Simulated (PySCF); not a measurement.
# The cost of calculations on C3H4F3O3S

C3H4F3O3S (SMILES O=S(=O)([O-])CCC(F)(F)F) has 14 atoms, and is taken here with a charge of −1 and with spin multiplicity 1. A TDDFT calculation at the PBE0/def2-SVPD level (257 basis functions) took 54 s in PySCF, on 1 thread of an Arm Neoverse V1. Every run below took under a minute.

Neighbour distances include: S–O 1.46 Å, C–S 1.85 Å, C–F 1.35 Å, C–C 1.51 Å. TDDFT calculations with polarisability, run with PySCF 2.14.0 (with in-house routines). Settings: density fitting. Each one ran with 1 thread of an Arm Neoverse V1.

| Method | Basis | Lowest singlet excitation (eV) | HOMO–LUMO gap (eV) | Wall time | Notes |
| --- | --- | --- | --- | --- | --- |
| B97-D | 6-31G* (152 functions) | 6.31 | 6.28 | 30 s | 1 singlet and 2 triplets |
| PBE0 | def2-SVPD (257 functions) | 5.70 | 6.49 | 54 s | 6 singlets and 2 triplets |

No cost ratio is given, since the runs differ in settings.

Each time is the wall time of a single run on a shared host, where other jobs can slow it. Results belong to these settings; their convergence is not shown here.
